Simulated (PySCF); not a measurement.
How long does PBE0 take for C6H7BF3NS?

C6H7BF3NS (SMILES FC(F)(F)S[BH2-][n+]1ccccc1) has 19 atoms, and is taken here as neutral and with spin multiplicity 1. An NMR calculation at the PBE0/pcSseg-1 level (246 basis functions) took 44 s in PySCF, on 1 thread of an Arm Neoverse V2. Every run below took under five minutes.

Neighbour distances include: C–S 1.80 Å, B–S 1.90 Å, C–F 1.33 to 1.35 Å, C–N 1.34 Å. NMR calculations, computed with PySCF 2.14.0 (with in-house routines). Settings: density fitting. Each one ran with 1 thread of an Arm Neoverse V2.

Method  Basis                     Mean C shielding (ppm)  Mean H shielding (ppm)  HOMO–LUMO gap (eV)  Wall time  Notes
KT2     pcSseg-2 (537 functions)  45.0                    24.20                   2.52                3.3 min
PBE0    pcSseg-1 (246 functions)  40.4                    24.08                   5.44                44 s       continuum solvent, methanol

No cost ratio is given, since the runs differ in settings.

Each time is the wall time of a single run on a shared host, where other jobs can slow it. Results belong to these settings; their convergence is not shown here.
